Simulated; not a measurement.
# C2H6FGaSe: results and run times by method

C2H6FGaSe has 11 atoms, and is taken here as neutral and with spin multiplicity 1. A run at the CCSD(T)/def2-SVP level (136 basis functions) finished in 8.0 s, on 4 threads of an Intel Xeon 6975P-C (Granite Rapids). Every run below took under ten seconds.

Neighbour distances include: Ga–Se 2.70 Å, C–Se 2.06 Å, Ga–C 1.99 Å, C–F 1.37 Å. Single points, run with an electronic-structure code. Each run used 4 threads of an Intel Xeon 6975P-C (Granite Rapids).

| Method | Basis | Energy (hartree) | Correlation energy (hartree) | HOMO–LUMO gap (eV) | Dipole (D) | Wall time | Notes |
| --- | --- | --- | --- | --- | --- | --- | --- |
| LDA | def2-TZVPP (273 functions) | −4498.28933 | – | 4.18 | – | 1.1 s |  |
| BLYP-D4 | def2-TZVPP (273 functions) | −4506.19263 | – | 4.21 | – | 1.6 s |  |
| B97M-V | def2-TZVPP (273 functions) | −4505.28347 | – | 4.75 | – | 6.0 s |  |
| r²SCAN-D4 | def2-TZVPP (273 functions) | −4506.01409 | – | 4.69 | 2.13 | 3.3 s | also forces |
| HSE06-D4 | def2-TZVPP (273 functions) | −4505.39157 | – | 5.51 | – | 3.3 s |  |
| LC-ωPBE | def2-TZVPP (273 functions) | −4505.43715 | – | 10.81 | – | 2.6 s |  |
| PBE0-D4 | def2-TZVPP (273 functions) | −4505.39854 | – | 6.27 | – | 3.0 s |  |
| PBE-QIDH | def2-TZVPP (273 functions) | −4504.71204 | – | – | – | 6.0 s | 21 frozen orbitals |
| MP2 | def2-TZVPP (273 functions) | −4502.90385 | −1.11019 | – | – | 4.2 s | 21 frozen orbitals |
| RPA@PBE | def2-TZVPP (273 functions) | −4503.45335 | −1.74712 | – | – | 4.6 s | 21 frozen orbitals |
| CCSD(T) | def2-SVP (136 functions) | −4502.01887 | −0.98527 | – | – | 8.0 s | 21 frozen orbitals |

With matching settings and hardware, PBE-QIDH/def2-TZVPP took about 5.5 times as long as LDA/def2-TZVPP, MP2/def2-TZVPP about 3.8 times and RPA@PBE/def2-TZVPP about 4.1 times. No ratio to LDA/def2-TZVPP is drawn for r²SCAN-D4/def2-TZVPP or CCSD(T)/def2-SVP, since the runs differ in settings.

The CCSD(T)/def2-SVP run was launched with `dft run in.yaml --threads 4 --pin off --events-out ev --progress --plain --max-ram 10444MiB`.

Each time is the wall time of a single run on a host shared with other jobs, which makes it rough. The times of the program are those of a development build of December 2026. Unless noted, its times include a search for a lower state from other starts. The results hold for the settings shown, and need not be converged.
